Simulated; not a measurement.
# C2HAlCa at 3 levels of theory: results, times and hardware

C2HAlCa (SMILES [C+]1=[C]2[AlH][Ca-]12) has 5 atoms, and is taken here as neutral and with spin multiplicity 1. A run at the CCSD(T)/def2-TZVPP level (154 basis functions) finished in 36 s, on 1 thread of an Arm Neoverse V1. Every run below took under a minute.

Neighbour distances include: Ca–Al 2.92 Å, Ca–C 2.25 to 2.54 Å, Al–C 1.95 Å, C–C 1.26 Å. Single points, computed with an electronic-structure code. Hardware for each run: 1 thread of an Arm Neoverse V1.

| Method | Basis | Energy (hartree) | Correlation energy (hartree) | HOMO–LUMO gap (eV) | Dipole (D) | Wall time | Notes |
| --- | --- | --- | --- | --- | --- | --- | --- |
| PBE0 | def2-TZVPD (162 functions) | −996.37300 | – | 2.57 | 8.56 | 9.9 s | also forces |
| CCSD(T) | def2-TZVPP (154 functions) | −995.56053 | −0.63183 | – | – | 36 s | 12 frozen orbitals |

No cost ratio is given, since the runs differ in settings.

Another geometry was used too. Neighbour distances include: Ca–Al 2.71 Å, Ca–C 2.54 to 2.58 Å, Al–C 1.93 Å, C–C 1.25 Å. Single point, computed with an electronic-structure code. Settings: def2-SVP (75 functions); no search from other starts. r²SCAN-D4 took 3.3 s on 1 thread of an Arm Neoverse V1. Result: energy −996.37922 hartree.

The CCSD(T)/def2-TZVPP run was launched with `dft run input.yaml --threads 1 --pin off --max-ram 2610MiB --events-out events.jsonl --progress --plain --runs-dir runs`.

Times are wall-clock times, each measured once on a host shared with other jobs, which makes it rough. The program was a development build of December 2026, and later builds may differ in speed. Unless noted, its times include a search for a lower state from other starts. The results hold for the settings shown, and need not be converged.
